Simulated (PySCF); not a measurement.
How long does TPSSh take for C3N3S3Y?

C3N3S3Y has 10 atoms, and is taken here as neutral and with spin multiplicity 1. A run at the TPSSh level (169 basis functions) needed 39 s in PySCF, on 4 threads of an Intel Xeon at 2.5 GHz (Skylake/Cascade Lake), building on an earlier run. Every run below took under a minute.

Neighbour distances: Y–N 2.16 Å, C–S 1.58 Å, C–N 1.20 Å. Single points with forces, run with PySCF 2.14.0. Settings: Y def2-SVP with ECP28, N def2-SVP, C def2-SVP, S def2-SVP (169 functions); density fitting; started from an earlier run. Each run used 4 threads of an Intel Xeon at 2.5 GHz (Skylake/Cascade Lake).

Method  Energy (hartree)  HOMO–LUMO gap (eV)  Wall time
BLYP    −1510.98961       2.40                26 s
TPSSh   −1511.13179       3.59                39 s

No cost ratio is given, because of a start from an earlier run.

The TPSSh run was launched with:
    OMP_NUM_THREADS=4 python run.py

Each time is the wall time of a single run on a host shared with other jobs, which makes it rough. Results belong to these settings; their convergence is not shown here.
